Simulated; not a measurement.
# Timings for Ti24HO48Cl: PBE, HSE06 and more

The system is a slab of composition Ti24HO48Cl. A run at the HSE06-D3(BJ) level (74 atoms, 3×2×1 k mesh) finished in 51 s, on one NVIDIA H100 GPU and 4 threads of an AMD EPYC 7R13 (Zen 3).

Cell: 74 atoms, edges of 6.497, 8.877 and 27.775 Å, angles of 90°. Single points, computed with an electronic-structure code. Settings: a 3×2×1 k mesh; no spin polarisation. Hardware for each run: one NVIDIA H100 GPU and 4 threads of an AMD EPYC 7R13 (Zen 3).

| Method | Basis | Gap (eV) | Largest force (eV/Å) | Wall time | Notes |
| --- | --- | --- | --- | --- | --- |
| PBE | PAW, 420 eV | 1.71 | 3.628 | 4.0 s | also forces |
| r²SCAN | PAW, 500 eV | 1.99 | 3.820 | 5.8 s | also forces |
| HSE06-D3(BJ) | PAW, 420 eV | 3.04 | – | 51 s |  |

No ratio to PBE is drawn for r²SCAN or HSE06-D3(BJ), since the runs differ in settings. From PBE to HSE06-D3(BJ) the gap goes from 1.71 to 3.04 eV. The forces show that the atoms are well away from equilibrium.

Each time is the wall time of a single run on a shared host, where other jobs can slow it. Other jobs may have used the GPU too. The times of the program are those of a development build of December 2026. Gaps lie between the cell's highest filled and lowest empty level on the k mesh. The results hold for the settings shown, and need not be converged.
